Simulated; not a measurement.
# How long does CCSD(T) take for C6H12Si?

C6H12Si (SMILES C=CC(=C)CC[SiH3]) has 19 atoms, and is taken here as neutral and with spin multiplicity 1. A run at the CCSD(T)/def2-SVP level (162 basis functions) finished in 50 s, on 4 threads of an Arm Neoverse V1. Every run below took under a minute.

Neighbour distances: Si–C 1.89 Å, C–C 1.35 to 1.54 Å, Si–H 1.49 to 1.50 Å, C–H 1.09 to 1.11 Å. Single points, computed with an electronic-structure code. Hardware for each run: 4 threads of an Arm Neoverse V1.
- MP2 (def2-TZVPP, 396 functions; 11 frozen orbitals): 15 s; energy −524.30743 hartree, correlation energy −1.12724 hartree
- CCSD(T) (def2-SVP, 162 functions; 11 frozen orbitals): 50 s; energy −523.87290 hartree, correlation energy −1.04913 hartree

No cost ratio is given, since the runs differ in settings.

Another geometry was used too. Neighbour distances: Si–C 1.90 Å, C–C 1.33 to 1.53 Å, Si–H 1.46 to 1.47 Å, C–H 1.08 to 1.09 Å. Single point, computed with an electronic-structure code. Settings: def2-SVP (162 functions); no search from other starts. r²SCAN-D4 took 2.5 s on 4 threads of an Arm Neoverse V1. Result: energy −524.86590 hartree.

The CCSD(T)/def2-SVP run was launched with `dft run input.yaml --threads 4 --pin off --max-ram 7830MiB --events-out events.jsonl --progress --plain --runs-dir runs`.

Each time is the wall time of a single run on a host shared with other jobs, which makes it rough. The program was a development build of December 2026, and later builds may differ in speed. Unless noted, its times include a search for a lower state from other starts. The results hold for the settings shown, and need not be converged.
